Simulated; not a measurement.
How long does full CI take for SnH?

SnH has 2 atoms, and is taken here with a charge of −1 and with spin multiplicity 3, which need not be its ground state. A run at the full CI/def2-TZVPD level (65 basis functions) needed 60 s, on one NVIDIA H100 GPU and 2 threads of an AMD EPYC 7R13 (Zen 3).

Neighbour distances: Sn–H 1.81 Å. The geometry need not be a minimum. Single points, computed with an electronic-structure code. Settings: core potential.

Method         Basis                      Energy (hartree)  Correlation energy (hartree)  Wall time  Hardware                                            Notes
PBE            def2-SVPD (40 functions)   −214.87819        –                             0.57 s     1 thread, Arm Neoverse V2                           unrestricted
revPBE         def2-SVPD (40 functions)   −214.93293        –                             0.60 s     1 thread, Arm Neoverse V2                           unrestricted
r²SCAN         def2-SVPD (40 functions)   −214.96747        –                             1.6 s      1 thread, Arm Neoverse V2                           unrestricted
HF             def2-SVPD (40 functions)   −213.92340        –                             0.36 s     1 thread, Arm Neoverse V2                           unrestricted
B3LYP          def2-SVPD (40 functions)   −214.96135        –                             1.0 s      1 thread, Arm Neoverse V2                           unrestricted
PBE0           def2-SVPD (40 functions)   −214.89029        –                             0.99 s     1 thread, Arm Neoverse V2                           unrestricted
ωB97M-V        def2-SVPD (40 functions)   −214.82844        –                             3.8 s      1 thread, Arm Neoverse V2                           unrestricted
B2PLYP         def2-SVPD (40 functions)   −214.59710        –                             1.1 s      1 thread, Arm Neoverse V2                           9 frozen orbitals; unrestricted
RPA@PBE        def2-SVPD (40 functions)   −214.05813        −0.14848                      0.93 s     1 thread, Arm Neoverse V2                           9 frozen orbitals; unrestricted
MRCISD+Q(4,4)  def2-SVPD (40 functions)   −214.01265        –                             4.3 s      1 thread, AMD EPYC                                  frozen core; restricted open-shell
CCSD(T)        def2-SVPD (40 functions)   −214.01161        −0.08821                      0.99 s     1 thread, Arm Neoverse V2                           9 frozen orbitals; unrestricted
CCSD(T)        def2-TZVPD (65 functions)  −214.03402        −0.10010                      2.5 s      1 thread, AMD EPYC 7R13 (Zen 3)                     9 frozen orbitals; unrestricted
CCSDT(Q)       def2-SVPD (40 functions)   −214.01232        −0.08892                      3.7 s      1 thread, Arm Neoverse V2                           9 frozen orbitals; unrestricted
full CI        def2-SVPD (40 functions)   −214.01187        –                             51 s       1 thread, Arm Neoverse V2                           9 frozen orbitals; restricted open-shell
full CI        def2-TZVPD (65 functions)  −214.03450        –                             60 s       1 × NVIDIA H100 + 2 threads, AMD EPYC 7R13 (Zen 3)  9 frozen orbitals; restricted open-shell

No ratio to PBE/def2-SVPD is drawn for the higher levels, because of different hardware or settings or searches for a lower state. The highest filled level lies above zero in at least one run, where the extra charge is then held only by the finite basis. CCSDT(Q)/def2-SVPD lies 0.71 millihartree below CCSD(T)/def2-SVPD.

Neighbour distances: Sn–H 1.81 Å. Single points, run with an electronic-structure code. Settings: def2-SVPD (40 functions); core potential. Hardware for each run: 1 thread of an Arm Neoverse V1.

Method  Energy (hartree)  Correlation energy (hartree)  Wall time  Notes
PBE     −214.87813        –                             0.69 s     unrestricted
MP2     −213.98980        −0.07141                      0.90 s     9 frozen orbitals; restricted open-shell; scalar-relativistic

No cost ratio is given, since the runs differ in settings. The highest filled level lies above zero in at least one run, where the extra charge is then held only by the finite basis.

The full CI/def2-TZVPD run was launched with:
    dft run in.yaml --threads 2 --pin off --events-out ev --progress --plain --max-ram 49920MiB --backend cuda --devices 0, --max-vram 37GiB

Each time is the wall time of a single run on a host shared with other jobs, which makes it rough. Other jobs may have used the GPU too. The times of the program are those of a development build of December 2026. Unless noted, its times include a search for a lower state from other starts. Results belong to these settings; their convergence is not shown here.
